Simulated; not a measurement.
# The cost of calculations on C6H19GeN3O

C6H19GeN3O (SMILES C[N](C)[Ge]([OH])([N](C)C)[N](C)C) has 30 atoms, and is taken here as neutral and with spin multiplicity 3, which need not be its ground state. A run at the BHLYP/pcseg-2 level (609 basis functions) needed 20 s, on one NVIDIA H100 GPU and 11 threads of an AMD EPYC 7R13 (Zen 3). Every run below took under a minute.

Neighbour distances include: Ge–O 1.78 Å, Ge–N 1.82 to 1.83 Å, C–N 1.44 Å, O–H 0.96 Å. Single points, run with an electronic-structure code. Settings: unrestricted.

| Method | Basis | Energy (hartree) | Dipole (D) | Wall time | Hardware | Notes |
| --- | --- | --- | --- | --- | --- | --- |
| BHLYP | pcseg-2 (609 functions) | −2556.29488 | – | 20 s | 1 × NVIDIA H100 + 11 threads, AMD EPYC 7R13 (Zen 3) |  |
| r²SCAN50 | def2-SVP (267 functions) | −2555.33930 | 2.05 | 26 s | 11 threads, AMD EPYC 7R13 (Zen 3) | also forces |

No ratio is drawn from the two times, since the runs differ in hardware and settings.

The BHLYP/pcseg-2 run was launched with `dft run in.yaml --threads 11 --pin off --events-out ev --progress --plain --max-ram 166912MiB --backend cuda --devices 0, --max-vram 75GiB`.

Each time is the wall time of a single run on a host shared with other jobs, which makes it rough. The program was a development build of December 2026, and later builds may differ in speed. Unless noted, its times include a search for a lower state from other starts. Results belong to these settings; their convergence is not shown here.
